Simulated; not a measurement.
# How long does r²SCAN take for C2H12SSi3?

C2H12SSi3 (SMILES CC([SiH3])([SiH3])S[SiH3]) has 18 atoms, and is taken here as neutral and with spin multiplicity 1. A run at the r²SCAN-D4/def2-SVP level (160 basis functions) took 3.0 s, on 4 threads of an Arm Neoverse V1. Every run below took under ten seconds.

Neighbour distances include: Si–S 2.13 Å, C–S 1.87 Å, Si–C 1.91 Å, C–C 1.53 Å. Single points, computed with an electronic-structure code. Each run used 4 threads of an Arm Neoverse V1.

| Method | Basis | Energy (hartree) | Wall time | Notes |
| --- | --- | --- | --- | --- |
| r²SCAN-D4 | def2-SVP (160 functions) | −1349.48588 | 3.0 s | no search from other starts |
| HF | STO-3G (58 functions) | −1331.81337 | 0.26 s |  |

No ratio is drawn from the two times, since the runs differ in settings.

The r²SCAN-D4/def2-SVP run was launched with `dft run input.yaml --threads 4 --pin off --max-ram 7830MiB --events-out events.jsonl --progress --plain --runs-dir runs`.

Times are wall-clock times, each measured once on a host shared with other jobs, which makes it rough. The program was a development build of December 2026, and later builds may differ in speed. Unless noted, its times include a search for a lower state from other starts. The results hold for the settings shown, and need not be converged.
